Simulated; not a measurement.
# How long does CCSD(T) take for C10H12?

C10H12 (SMILES c1ccc2c(c1)CCCC2) has 22 atoms, and is taken here as neutral and with spin multiplicity 1. A run at the CCSD(T)/def2-TZVPP level (478 basis functions) needed 35 s, on one NVIDIA H100 GPU and 4 threads of an AMD EPYC 7R13 (Zen 3).

Neighbour distances: C–C 1.38 to 1.52 Å, C–H 1.08 to 1.10 Å. Single points, run with an electronic-structure code. Each one ran with one NVIDIA H100 GPU and 4 threads of an AMD EPYC 7R13 (Zen 3).

| Method | Basis | Energy (hartree) | Correlation energy (hartree) | HOMO–LUMO gap (eV) | Dipole (D) | Wall time | Notes |
| --- | --- | --- | --- | --- | --- | --- | --- |
| BLYP-D4 | def2-TZVPP (478 functions) | −388.29458 | – | 4.70 | – | 2.8 s |  |
| revPBE-D4 | def2-TZVPP (478 functions) | −388.40135 | – | 4.75 | – | 2.9 s |  |
| B97M-V | def2-TZVPP (478 functions) | −388.47091 | – | 5.09 | – | 4.2 s |  |
| r²SCAN-D4 | def2-TZVPP (478 functions) | −388.21708 | – | 5.07 | 0.80 | 4.3 s | also forces |
| HSE06-D4 | def2-TZVPP (478 functions) | −387.96919 | – | 5.82 | – | 3.4 s |  |
| PBE0-D4 | def2-TZVPP (478 functions) | −387.99380 | – | 6.59 | – | 2.8 s |  |
| r²SCAN0-D4 | def2-TZVPP (478 functions) | −388.18393 | – | 6.80 | – | 3.6 s |  |
| B2PLYP | def2-TZVPP (478 functions) | −388.08614 | – | – | – | 4.3 s | 10 frozen orbitals |
| MP2 | def2-QZVPP (930 functions) | −387.56250 | −1.72629 | – | – | 7.0 s | 10 frozen orbitals |
| RPA@PBE | def2-TZVPP (478 functions) | −388.34778 | −2.61379 | – | – | 6.5 s | 10 frozen orbitals |
| CCSD(T) | def2-TZVPP (478 functions) | −387.57977 | −1.75986 | – | – | 35 s | 10 frozen orbitals |

No ratio to BLYP-D4/def2-TZVPP is drawn for the higher levels, because of different settings or a GPU on a shared host.

The CCSD(T)/def2-TZVPP run was launched with `dft run in.yaml --threads 4 --pin off --events-out ev --progress --plain --max-ram 46080MiB --backend cuda --devices 0, --max-vram 37GiB`.

Times are wall-clock times, each measured once on a host shared with other jobs, which makes it rough. Other jobs may have used the GPU too. The program was a development build of December 2026, and later builds may differ in speed. Unless noted, its times include a search for a lower state from other starts. The results hold for the settings shown, and need not be converged.
